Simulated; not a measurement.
# C3H10BGeN: results and run times by method

C3H10BGeN (SMILES BN1C[CH2][GeH2][CH2]1) has 16 atoms, and is taken here as neutral and with spin multiplicity 1. A run at the CCSD(T)/def2-SVP level (152 basis functions) finished in 46 s, on 4 threads of an Arm Neoverse V1. Every run below took under a minute.

Neighbour distances include: Ge–C 1.99 to 2.00 Å, C–N 1.47 Å, C–C 1.54 Å, B–N 1.39 Å. Single points, computed with an electronic-structure code. Each run used 4 threads of an Arm Neoverse V1.

| Method | Basis | Energy (hartree) | Correlation energy (hartree) | Wall time | Notes |
| --- | --- | --- | --- | --- | --- |
| MP2 | def2-TZVPP (343 functions) | −2275.10072 | −1.09088 | 11 s | 14 frozen orbitals |
| CCSD(T) | def2-SVP (152 functions) | −2274.53186 | −1.00224 | 46 s | 14 frozen orbitals |

No cost ratio is given, since the runs differ in settings.

Another geometry was used too. Neighbour distances include: Ge–C 1.98 to 1.99 Å, C–N 1.45 Å, C–C 1.53 Å, B–N 1.38 Å. Single point, computed with an electronic-structure code. Settings: def2-SVP (152 functions); no search from other starts. r²SCAN-D4 took 2.7 s on 4 threads of an Arm Neoverse V1. Result: energy −2276.41788 hartree.

The CCSD(T)/def2-SVP run was launched with `dft run input.yaml --threads 4 --pin off --max-ram 7830MiB --events-out events.jsonl --progress --plain --runs-dir runs`.

Times are wall-clock times, each measured once on a shared host, where other jobs can slow it. The times of the program are those of a development build of December 2026. Unless noted, its times include a search for a lower state from other starts. Results belong to these settings; their convergence is not shown here.
